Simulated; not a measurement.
# How long does HSE06 take for CsTe2O6?

The system is a crystal of composition CsTe2O6. A run at the HSE06 level (18 atoms, 4×4×4 k mesh) took 2.3 min, on one NVIDIA H100 GPU and 4 threads of an AMD EPYC 7R13 (Zen 3). Every run below took under five minutes.

Cell: 18 atoms, space group R-3m, edges of 7.439 Å, angles of 58.9°, 15.77 Å³ per atom. Single points with forces, stress and bands on a path, computed with an electronic-structure code. Settings: a 4×4×4 k mesh; no spin polarisation. Each run used one NVIDIA H100 GPU and 4 threads of an AMD EPYC 7R13 (Zen 3).

| Method | Basis | Gap (eV) | Pressure (GPa) | Largest force (eV/Å) | Wall time | Notes |
| --- | --- | --- | --- | --- | --- | --- |
| PBE | PAW, 420 eV | 0.80 | 5.5 | 0.521 | 12 s | also fields on a grid |
| r²SCAN | PAW, 500 eV | 0.98 | 0.0 | 0.002 | 8.5 s | also fields on a grid |
| HSE06 | PAW, 420 eV | 1.54 | −1.3 | 0.374 | 2.3 min | also fields on a grid |
| PBE0 | PAW, 420 eV | 2.17 | −1.4 | 0.430 | 2.3 min |  |

No ratio to PBE is drawn for r²SCAN, HSE06 or PBE0, since the runs differ in settings. The gap is 0.74 eV wider with HSE06 than with PBE.

Starting cell: 18 atoms, space group R-3m, edges of 7.407 Å, angles of 58.9°, 15.55 Å³ per atom. Relaxation of cell and atoms, run with an electronic-structure code. Settings: plane waves to 500 eV with PAW (an earlier set); a 4×4×4 k mesh; no spin polarisation. r²SCAN took 29 s on 6 threads of an Intel Xeon 6975P-C (Granite Rapids). Result: relaxed volume 15.75 Å³/atom, gap 1.02 eV.

The r²SCAN (relaxation) run was launched with `dft run input.yaml --threads 6 --pin off --max-ram 14336MiB --backend cpu --events-out ev --progress --plain --runs-dir out`.

Each time is the wall time of a single run on a host shared with other jobs, which makes it rough. Other jobs may have used the GPU too. The program was a development build of December 2026, and later builds may differ in speed. Gaps are read on the k mesh, which can miss the band edges. The results hold for the settings shown, and need not be converged.
